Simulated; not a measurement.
# C2H6AlNOSi at 8 levels of theory: results, times and hardware

C2H6AlNOSi (SMILES C=N[SiH]1[CH2][Al]1[OH]) has 12 atoms, and is taken here as neutral and with spin multiplicity 1. A run at the CCSD(T)/def2-TZVPP level (292 basis functions) finished in 4.7 min, on 4 threads of an Arm Neoverse V1. Every run below took under five minutes.

Neighbour distances include: Al–Si 2.32 Å, Si–N 1.74 Å, Al–O 1.69 Å, Si–C 1.92 Å. Single points, run with an electronic-structure code. Each one ran with 4 threads of an Arm Neoverse V1.

| Method | Basis | Energy (hartree) | Correlation energy (hartree) | HOMO–LUMO gap (eV) | Dipole (D) | Wall time | Notes |
| --- | --- | --- | --- | --- | --- | --- | --- |
| PBE-D4 | def2-TZVPP (292 functions) | −741.30671 | – | 2.88 | 1.43 | 3.4 s | also forces |
| r²SCAN-D4 | def2-TZVPP (292 functions) | −741.66677 | – | 3.27 | 1.49 | 6.5 s | also forces |
| PBE0-D4 | def2-TZVPP (292 functions) | −741.36164 | – | 4.73 | – | 4.3 s |  |
| ωB97M-V | def2-TZVPP (292 functions) | −741.71543 | – | 8.44 | 1.45 | 17 s | also forces |
| ωB97X-V | def2-TZVPP (292 functions) | −741.67416 | – | 8.90 | – | 11 s |  |
| B2PLYP | def2-TZVPP (292 functions) | −741.43239 | – | – | – | 8.5 s | 14 frozen orbitals |
| MP2 | def2-QZVPP (548 functions) | −740.55083 | −1.02842 | – | – | 34 s | 14 frozen orbitals |
| CCSD(T) | def2-TZVPP (292 functions) | −740.53986 | −1.04304 | – | – | 4.7 min | 14 frozen orbitals |

With matching settings and hardware, r²SCAN-D4/def2-TZVPP took about 1.9 times as long as PBE-D4/def2-TZVPP, and ωB97M-V/def2-TZVPP about 4.9 times. No ratio to PBE-D4/def2-TZVPP is drawn for the other higher levels, since the runs differ in settings.

The CCSD(T)/def2-TZVPP run was launched with `dft run in.yaml --threads 4 --pin off --events-out ev --progress --plain --max-ram 10444MiB`.

Times are wall-clock times, each measured once on a shared host, where other jobs can slow it. The times of the program are those of a development build of December 2026. Unless noted, its times include a search for a lower state from other starts. Results belong to these settings; their convergence is not shown here.
